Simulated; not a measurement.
# C12H11F5OS at 3 levels of theory: results, times and hardware

C12H11F5OS has 30 atoms, and is taken here with a charge of +1 and with spin multiplicity 2. A run at the ωB97M-V/pcseg-2 level (728 basis functions) needed 41 s, on one NVIDIA H100 GPU and 2 threads of an AMD EPYC 7R13 (Zen 3). Every run below took under a minute.

Neighbour distances include: C–S 1.81 to 1.83 Å, C–F 1.33 to 1.34 Å, C–O 1.22 Å, C–C 1.40 to 1.54 Å. Single points, computed with an electronic-structure code. Settings: unrestricted; density fitting. Hardware for each run: one NVIDIA H100 GPU and 2 threads of an AMD EPYC 7R13 (Zen 3).

| Method | Basis | Energy (hartree) | Wall time | Notes |
| --- | --- | --- | --- | --- |
| PBE-D4 | def2-TZVP (661 functions) | −1435.37484 | 14 s | no search from other starts; started from an earlier run |
| PBE0-D4 | def2-TZVP (661 functions) | −1435.40525 | 17 s | no search from other starts |
| ωB97M-V | pcseg-2 (728 functions) | −1436.22931 | 41 s | also forces |

No ratio to PBE-D4/def2-TZVP is drawn for PBE0-D4/def2-TZVP or ωB97M-V/pcseg-2, since the runs differ in settings.

The ωB97M-V/pcseg-2 run was launched with `dft run in.yaml --threads 2 --pin off --events-out ev --progress --plain --max-ram 32768MiB --backend cuda --devices 0, --max-vram 18GiB`.

Times are wall-clock times, each measured once on a shared host, where other jobs can slow it. Other jobs may have used the GPU too. The times of the program are those of a development build of December 2026. Unless noted, its times include a search for a lower state from other starts. Results belong to these settings; their convergence is not shown here.
